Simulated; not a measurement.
# Timings for AuCl: PBE, HSE06 and more

The system is a crystal of composition AuCl. A run at the HSE06 level (8 atoms, 4×4×4 k mesh) needed 3.3 min, on 4 threads of an Arm Neoverse V1.

Cell: 8 atoms, space group I4_1/amd, edges of 6.406 Å, angles of 116.7°, 116.7° and 95.8°, 24.26 Å³ per atom. Single points with forces, stress and bands on a path, computed with an electronic-structure code. Settings: no spin polarisation. Hardware for each run: 4 threads of an Arm Neoverse V1.

| Method | Basis | k mesh | Gap (eV) | Pressure (GPa) | Largest force (eV/Å) | Wall time | Notes |
| --- | --- | --- | --- | --- | --- | --- | --- |
| PBE | PAW, 420 eV | 6×6×6 | 1.38 | 3.0 | 0.108 | 13 s | also fields on a grid |
| r²SCAN | PAW, 500 eV | 6×6×6 | 1.78 | 1.2 | 0.019 | 15 s |  |
| HSE06 | PAW, 420 eV | 4×4×4 | 2.14 | 2.1 | 0.138 | 3.3 min |  |
| PBE0 | PAW, 420 eV | 4×4×4 | 2.76 | 2.1 | 0.124 | 3.4 min |  |

No ratio to PBE is drawn for r²SCAN, HSE06 or PBE0, since the runs differ in settings.

Starting cell: 8 atoms, space group I4_1/amd, edges of 6.519 Å, angles of 116.1°, 116.1° and 97°, 25.74 Å³ per atom. Relaxations of cell and atoms, run with an electronic-structure code. Settings: a 6×6×6 k mesh; no spin polarisation.

| Method | Basis | Relaxed volume (Å³/atom) | Gap (eV) | Wall time | Hardware | Notes |
| --- | --- | --- | --- | --- | --- | --- |
| PBE | PAW (an earlier set), 420 eV | 28.53 | 1.98 | 92 s | 4 threads, Arm Neoverse V1 | also fields on a grid |
| r²SCAN | PAW, 500 eV | 25.88 | 2.17 | 37 s | 4 threads, Arm Neoverse V2 |  |

No cost ratio is given, since the runs differ in hardware and settings.

The HSE06 run was launched with `dft run input.yaml --threads 4 --pin off --max-ram 5529MiB --backend cpu --events-out ev --progress --plain --runs-dir out`.

Times are wall-clock times, each measured once on a host shared with other jobs, which makes it rough. The program was a development build of December 2026, and later builds may differ in speed. Gaps are read on the k mesh, which can miss the band edges. Results belong to these settings; their convergence is not shown here.
